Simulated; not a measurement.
# What r²SCAN and CCSD(T) cost for BSiNH4F

BSiNH4F (SMILES FB[NH+]=[SiH2]) has 8 atoms, and is taken here with a charge of +1 and with spin multiplicity 1. A run at the CCSD(T)/def2-TZVP level (154 basis functions) took 24 s, on 2 threads of an Arm Neoverse V2.

Neighbour distances include: Si–N 1.67 Å, B–F 1.31 Å, B–N 1.48 Å, Si–H 1.46 to 1.47 Å. Single points, run with an electronic-structure code. Hardware for each run: 2 threads of an Arm Neoverse V2.
- PBE0 (def2-TZVPD, 193 functions; also forces): 4.5 s; energy −470.91243 hartree, HOMO–LUMO gap 6.59 eV
- CCSD(T) (def2-TZVP, 154 functions; 8 frozen orbitals): 24 s; energy −470.45438 hartree, correlation energy −0.68809 hartree

No cost ratio is given, since the runs differ in settings.

Another geometry was used too. Neighbour distances include: Si–N 1.68 Å, B–F 1.29 Å, B–N 1.46 Å, Si–H 1.45 Å. Single point, computed with an electronic-structure code. Settings: def2-SVP (80 functions); no search from other starts. r²SCAN-D4 took 1.2 s on 2 threads of an Arm Neoverse V2. Result: energy −470.79302 hartree, HOMO–LUMO gap 4.47 eV.

The CCSD(T)/def2-TZVP run was launched with `dft run input.yaml --threads 2 --pin off --max-ram 4350MiB --events-out events.jsonl --progress --plain --runs-dir runs`.

Each time is the wall time of a single run on a host shared with other jobs, which makes it rough. The times of the program are those of a development build of December 2026. Unless noted, its times include a search for a lower state from other starts. The results hold for the settings shown, and need not be converged.
